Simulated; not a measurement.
Timings for Ga2GeH: PBE, RPA@PBE and more

Ga2GeH has 4 atoms, and is taken here as neutral and with spin multiplicity 6, which need not be its ground state. A run at the RPA@PBE/cc-pVDZ level (86 basis functions) finished in 12 s, on 1 thread of an AMD EPYC 7B13 (Zen 3).

Neighbour distances: Ga–Ge 2.44 Å, Ga–Ga 2.63 Å, Ga–H 1.86 to 1.90 Å. Single points, computed with an electronic-structure code. Settings: cc-pVDZ (86 functions); unrestricted. Hardware for each run: 1 thread of an AMD EPYC 7B13 (Zen 3).

Method   Energy (hartree)  Correlation energy (hartree)  Wall time  Notes
PBE      −5926.17972       –                             7.0 s
B97M-V   −5925.91970       –                             21 s
r²SCAN   −5927.03414       –                             14 s
HF       −5922.23443       –                             25 s
B3LYP    −5927.21215       –                             9.0 s
PBE0     −5926.30293       –                             11 s
ωB97M-V  −5926.73052       –                             51 s
B2PLYP   −5925.80941       –                             14 s       42 frozen orbitals
RPA@PBE  −5922.49186       −0.32174                      12 s       42 frozen orbitals

No ratio to PBE is drawn for the higher levels, because of searches for a lower state.

The RPA@PBE run was launched with:
    dft run in.yaml --threads 1 --pin off --events-out ev --progress --plain --max-ram 2393MiB

Times are wall-clock times, each measured once on a host shared with other jobs, which makes it rough. The times of the program are those of a development build of December 2026. Unless noted, its times include a search for a lower state from other starts. The results hold for the settings shown, and need not be converged.
